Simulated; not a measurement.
# Hf2ReIr at 2 levels of theory: results, times and hardware

The system is a crystal of composition Hf2ReIr. A relaxation of cell and atoms at the r²SCAN level (4 atoms, 12×12×12 k mesh) took 3.3 min, on 1 thread of an Arm Neoverse V1.

Starting cell: 4 atoms, space group Fm-3m, edges of 4.632 Å, angles of 60°, 17.57 Å³ per atom. Relaxations of cell and atoms, computed with an electronic-structure code. Settings: a 12×12×12 k mesh; no spin polarisation.

| Method | Basis | Relaxed volume (Å³/atom) | Gap (eV) | Wall time | Hardware |
| --- | --- | --- | --- | --- | --- |
| PBE | PAW, 420 eV | 17.55 | none | 63 s | 1 thread, Arm Neoverse V2 |
| r²SCAN | PAW, 500 eV | 17.28 | none | 3.3 min | 1 thread, Arm Neoverse V1 |

No ratio is drawn from the two times, since the runs differ in hardware and settings.

The r²SCAN run was launched with `dft run input.yaml --threads 1 --pin off --max-ram 2560MiB --backend cpu --events-out ev --progress --plain --runs-dir out`.

Times are wall-clock times, each measured once on a shared host, where other jobs can slow it. The program was a development build of December 2026, and later builds may differ in speed. The results hold for the settings shown, and need not be converged.
